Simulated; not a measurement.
# How long does r²SCAN take for Al2NH2F2?

Al2NH2F2 has 7 atoms, and is taken here as neutral and with spin multiplicity 2. A run at the r²SCAN-D4/def2-SVP level (88 basis functions) finished in 3.9 s, on 2 threads of an Intel Xeon Platinum 8259CL (Cascade Lake). Every run below took under ten seconds.

Neighbour distances include: Al–Al 2.65 Å, Al–F 1.65 Å, Al–N 1.76 to 1.87 Å, Al–H 1.78 Å. Single points, computed with an electronic-structure code. Settings: unrestricted. Hardware for each run: 2 threads of an Intel Xeon Platinum 8259CL (Cascade Lake).
- r²SCAN-D4 (def2-SVP, 88 functions; no search from other starts): 3.9 s; energy −740.15592 hartree
- HF (STO-3G, 35 functions): 1.2 s; energy −729.06832 hartree

No ratio is drawn from the two times, since the runs differ in settings.

The r²SCAN-D4/def2-SVP run was launched with `dft run input.yaml --threads 2 --pin off --max-ram 4350MiB --events-out events.jsonl --progress --plain --runs-dir runs`.

Times are wall-clock times, each measured once on a shared host, where other jobs can slow it. The program was a development build of December 2026, and later builds may differ in speed. Unless noted, its times include a search for a lower state from other starts. The results hold for the settings shown, and need not be converged.
